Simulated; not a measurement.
# What PBE and CCSD(T) cost for AlAsH6O2

AlAsH6O2 has 10 atoms, and is taken here as neutral and with spin multiplicity 1. A run at the CCSD(T)/def2-TZVPP level (236 basis functions) needed 85 s, on 8 threads of an Arm Neoverse V1.

Neighbour distances include: Al–As 2.72 Å, Al–O 1.71 Å, As–H 1.51 Å, Al–H 1.58 Å. The geometry need not be a minimum. Single points, run with an electronic-structure code. Each run used 8 threads of an Arm Neoverse V1.

| Method | Basis | Energy (hartree) | Correlation energy (hartree) | HOMO–LUMO gap (eV) | Wall time | Notes |
| --- | --- | --- | --- | --- | --- | --- |
| LDA | def2-TZVPP (236 functions) | −2627.07806 | – | – | 0.75 s |  |
| PBE-D4 | def2-TZVPP (236 functions) | −2631.90386 | – | – | 1.2 s |  |
| B97M-V | def2-TZVPP (236 functions) | −2632.02899 | – | – | 4.3 s |  |
| r²SCAN-D4 | def2-TZVPP (236 functions) | −2632.43485 | – | – | 2.6 s |  |
| HF | STO-3G (43 functions) | −2599.52008 | – | – | 0.15 s |  |
| B3LYP-D4 | def2-TZVPP (236 functions) | −2632.62866 | – | – | 1.6 s |  |
| PBE0-D4 | def2-TZVPP (236 functions) | −2631.99517 | – | 7.58 | 1.8 s |  |
| ωB97M-V | def2-TZVPP (236 functions) | −2632.34198 | – | – | 4.8 s |  |
| PBE-QIDH | def2-TZVPP (236 functions) | −2631.56520 | – | – | 3.0 s | 16 frozen orbitals |
| MP2 | def2-QZVPP (453 functions) | −2630.77478 | −1.19058 | – | 11 s | 16 frozen orbitals |
| RPA@PBE | def2-TZVPP (236 functions) | −2630.83069 | −1.37086 | – | 3.2 s | 16 frozen orbitals |
| CCSD(T) | def2-TZVPP (236 functions) | −2630.44150 | −0.91811 | – | 85 s | 16 frozen orbitals |

With matching settings and hardware, PBE-QIDH/def2-TZVPP took about 2.5 times as long as PBE-D4/def2-TZVPP, RPA@PBE/def2-TZVPP about 2.6 times and CCSD(T)/def2-TZVPP about 70 times. No ratio to PBE-D4/def2-TZVPP is drawn for MP2/def2-QZVPP, since the runs differ in settings.

The CCSD(T)/def2-TZVPP run was launched with `dft run in.yaml --threads 8 --pin off --events-out ev --progress --plain --max-ram 19148MiB`.

Each time is the wall time of a single run on a shared host, where other jobs can slow it. The program was a development build of December 2026, and later builds may differ in speed. Unless noted, its times include a search for a lower state from other starts. Results belong to these settings; their convergence is not shown here.
